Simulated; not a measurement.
# P2SeS at 2 levels of theory: results, times and hardware

P2SeS (SMILES S=P1=P[Se]1) has 4 atoms, and is taken here as neutral and with spin multiplicity 1. A run at the r²SCAN-D4/def2-SVP level (86 basis functions) needed 2.6 s, on 2 threads of an Intel Xeon at 2.5 GHz (Skylake/Cascade Lake).

Neighbour distances: P–Se 2.20 to 2.47 Å, P–S 1.93 Å, P–P 2.02 Å. Single points, run with an electronic-structure code. Each run used 2 threads of an Intel Xeon at 2.5 GHz (Skylake/Cascade Lake).
- r²SCAN-D4 (def2-SVP, 86 functions; no search from other starts): 2.6 s; energy −3481.74035 hartree, HOMO–LUMO gap 1.80 eV
- HF (STO-3G, 45 functions): 1.3 s; energy −3440.45993 hartree

No cost ratio is given, since the runs differ in settings.

The r²SCAN-D4/def2-SVP run was launched with `dft run input.yaml --threads 2 --pin off --max-ram 4350MiB --events-out events.jsonl --progress --plain --runs-dir runs`.

Each time is the wall time of a single run on a host shared with other jobs, which makes it rough. The program was a development build of December 2026, and later builds may differ in speed. Unless noted, its times include a search for a lower state from other starts. The results hold for the settings shown, and need not be converged.
